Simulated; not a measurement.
# C6H7NSe at 3 levels of theory: results, times and hardware

C6H7NSe (SMILES C[Se]c1cccnc1) has 15 atoms, and is taken here as neutral and with spin multiplicity 1. A run at the CCSD(T)/def2-SVP level (165 basis functions) finished in 88 s, on 4 threads of an Arm Neoverse V1. Every run below took under five minutes.

Neighbour distances: C–Se 1.90 to 1.95 Å, C–N 1.33 Å, C–C 1.39 to 1.41 Å, C–H 1.09 to 1.10 Å. Single points, computed with an electronic-structure code. Each one ran with 4 threads of an Arm Neoverse V1.

| Method | Basis | Energy (hartree) | Correlation energy (hartree) | Wall time | Notes |
| --- | --- | --- | --- | --- | --- |
| MP2 | def2-TZVPP (363 functions) | −2687.09767 | −1.43500 | 17 s | 16 frozen orbitals |
| CCSD(T) | def2-SVP (165 functions) | −2686.32973 | −1.28173 | 88 s | 16 frozen orbitals |

No cost ratio is given, since the runs differ in settings.

Another geometry was used too. Neighbour distances: C–Se 1.94 to 1.96 Å, C–N 1.32 Å, C–C 1.39 Å, C–H 1.08 to 1.09 Å. Single point, computed with an electronic-structure code. Settings: def2-SVP (165 functions); no search from other starts. r²SCAN-D4 took 2.8 s on 4 threads of an Arm Neoverse V1. Result: energy −2688.46722 hartree.

The CCSD(T)/def2-SVP run was launched with `dft run input.yaml --threads 4 --pin off --max-ram 7830MiB --events-out events.jsonl --progress --plain --runs-dir runs`.

Times are wall-clock times, each measured once on a shared host, where other jobs can slow it. The times of the program are those of a development build of December 2026. Unless noted, its times include a search for a lower state from other starts. The results hold for the settings shown, and need not be converged.
